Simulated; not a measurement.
# Timings for SbOF: PBE, HSE06 and more

The system is a crystal of composition SbOF. A run at the HSE06 level (6 atoms, 4×4×2 k mesh) took 15 s, on 4 threads of an Arm Neoverse V1. Every run below took under a minute.

Cell: 6 atoms, space group P4/nmm, edges of 3.600, 3.600 and 6.417 Å, angles of 90°, 13.86 Å³ per atom. Single points with forces and stress, run with an electronic-structure code. Settings: no spin polarisation.

| Method | Basis | k mesh | Gap (eV) | Pressure (GPa) | Largest force (eV/Å) | Wall time | Hardware | Notes |
| --- | --- | --- | --- | --- | --- | --- | --- | --- |
| PBE | PAW, 420 eV | 8×8×4 | 2.96 | 4.8 | 0.484 | 4.8 s | 2 threads, Arm Neoverse V1 | also bands on a path |
| r²SCAN | PAW, 500 eV | 6×6×4 | 3.43 | 0.0 | 0.002 | 5.3 s | 4 threads, Arm Neoverse V1 | also fields on a grid |
| HSE06 | PAW, 420 eV | 4×4×2 | 4.17 | −0.8 | 0.273 | 15 s | 4 threads, Arm Neoverse V1 |  |

No ratio to PBE is drawn for r²SCAN or HSE06, since the runs differ in hardware and settings.

The HSE06 run was launched with `dft run input.yaml --threads 4 --pin off --max-ram 4608MiB --backend cpu --events-out ev --progress --plain --runs-dir out`.

Each time is the wall time of a single run on a host shared with other jobs, which makes it rough. The program was a development build of December 2026, and later builds may differ in speed. Gaps are read on the k mesh, which can miss the band edges. The results hold for the settings shown, and need not be converged.
